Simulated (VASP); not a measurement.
# Timings for PoTe: LDA, r²SCAN and more

The system is a crystal of composition PoTe. A run at the r²SCAN level (2 atoms, 10×10×8 k mesh) took 3.6 min in VASP, with 1 MPI rank on an Intel Xeon Platinum 8375C (Ice Lake). Every run below took under five minutes.

Cell: 2 atoms, space group P-6m2, edges of 4.214, 4.214 and 4.486 Å, angles of 90°, 90° and 120°, 34.50 Å³ per atom. Single points with forces and stress, computed with VASP 6.6.1. Settings: a 10×10×8 k mesh; no spin polarisation. Each run used 1 MPI rank on an Intel Xeon Platinum 8375C (Ice Lake).
- LDA (plane waves to 500 eV with PAW (Po_d, Te); also fields on a grid): 54 s; no gap, pressure −4.0 GPa
- PBEsol (plane waves to 500 eV with PAW (Po_d, Te); also fields on a grid): 57 s; no gap, pressure −3.2 GPa
- r²SCAN (plane waves to 550 eV with PAW (Po_d, Te)): 3.6 min; no gap, pressure −1.2 GPa

No ratio to LDA is drawn for r²SCAN, since the runs differ in settings. The time of r²SCAN includes a first step with PBE, which took 51 s.

Each step of the r²SCAN run was launched with `mpirun -np 1 vasp_std > vasp.out`.

Times are wall-clock times, each measured once on a host shared with other jobs, which makes it rough. Results belong to these settings; their convergence is not shown here.
